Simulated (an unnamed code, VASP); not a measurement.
# LaAl3N4 at 4 levels of theory: results, times and hardware

The system is a crystal of composition LaAl3N4. A run at the HSE06 level (8 atoms, 4×4×4 k mesh) needed 1.8 min in the unnamed code, on 4 threads of an Arm Neoverse V2.

Cell: 8 atoms, space group Pm, edges of 5.343, 3.275 and 5.888 Å, angles of 90°, 87.9° and 90°, 12.87 Å³ per atom. Single points with forces, stress and bands on a path, computed with the unnamed code. Settings: no spin polarisation. Each one ran with 4 threads of an Arm Neoverse V2.
- PBE (plane waves to 420 eV with PAW; 6×8×4 mesh; also fields on a grid): 8.4 s; gap 1.14 eV, pressure 2.9 GPa, largest force 0.185 eV/Å
- r²SCAN (plane waves to 500 eV with PAW; 6×8×4 mesh): 12 s; gap 1.55 eV, pressure 0.0 GPa, largest force 0.003 eV/Å
- HSE06 (plane waves to 420 eV with PAW; 4×4×4 mesh; also fields on a grid): 1.8 min; gap 2.27 eV, pressure −0.8 GPa, largest force 0.222 eV/Å
- PBE0 (plane waves to 420 eV with PAW; 4×4×4 mesh; also fields on a grid): 1.7 min; gap 2.99 eV, pressure −0.8 GPa, largest force 0.210 eV/Å

No ratio to PBE is drawn for r²SCAN, HSE06 or PBE0, since the runs differ in settings.

Starting cell: 8 atoms, space group Pm, edges of 5.366, 3.304 and 5.923 Å, angles of 90°, 88° and 90°, 13.12 Å³ per atom. Relaxation of cell and atoms, run with VASP 6.6.1. Settings: plane waves to 600 eV with PAW (Al, La, N); a 4×8×4 k mesh; no spin polarisation; r²SCAN with 1 MPI rank on a virtual AMD Turin. Result: relaxed volume 12.84 Å³/atom, gap 1.57 eV.

The HSE06 run was launched with `dft run input.yaml --threads 4 --pin off --max-ram 6451MiB --backend cpu --events-out ev --progress --plain --runs-dir out`.

Each time is the wall time of a single run on a shared host, where other jobs can slow it. The times of the unnamed code are those of a development build of December 2026. Gaps are read on the k mesh, which can miss the band edges. The results hold for the settings shown, and need not be converged.
